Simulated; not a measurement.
# The cost of calculations on C3H4BClN2

C3H4BClN2 (SMILES Bn1nccc1Cl) has 11 atoms, and is taken here as neutral and with spin multiplicity 1. A run at the CCSD(T)/def2-SVP level (122 basis functions) took 23 s, on 2 threads of an Intel Xeon Platinum 8259CL (Cascade Lake). Every run below took under a minute.

Neighbour distances include: C–Cl 1.71 Å, N–N 1.39 Å, C–N 1.32 to 1.40 Å, C–C 1.38 to 1.43 Å. Single points, run with an electronic-structure code. Hardware for each run: 2 threads of an Intel Xeon Platinum 8259CL (Cascade Lake).
- MP2 (def2-TZVPP, 284 functions; 11 frozen orbitals): 13 s; energy −710.25684 hartree, correlation energy −1.16196 hartree
- CCSD(T) (def2-SVP, 122 functions; 11 frozen orbitals): 23 s; energy −709.66947 hartree, correlation energy −1.01382 hartree

No cost ratio is given, since the runs differ in settings.

Another geometry was used too. Neighbour distances include: C–Cl 1.70 Å, N–N 1.36 Å, C–N 1.30 to 1.38 Å, C–C 1.37 to 1.42 Å. Single point, run with an electronic-structure code. Settings: def2-SVP (122 functions); no search from other starts. r²SCAN-D4 took 2.3 s on 2 threads of an Intel Xeon Platinum 8259CL (Cascade Lake). Result: energy −710.76015 hartree, HOMO–LUMO gap 4.02 eV.

The CCSD(T)/def2-SVP run was launched with `dft run input.yaml --threads 2 --pin off --max-ram 5220MiB --events-out events.jsonl --progress --plain --runs-dir runs`.

Each time is the wall time of a single run on a shared host, where other jobs can slow it. The times of the program are those of a development build of December 2026. Unless noted, its times include a search for a lower state from other starts. The results hold for the settings shown, and need not be converged.
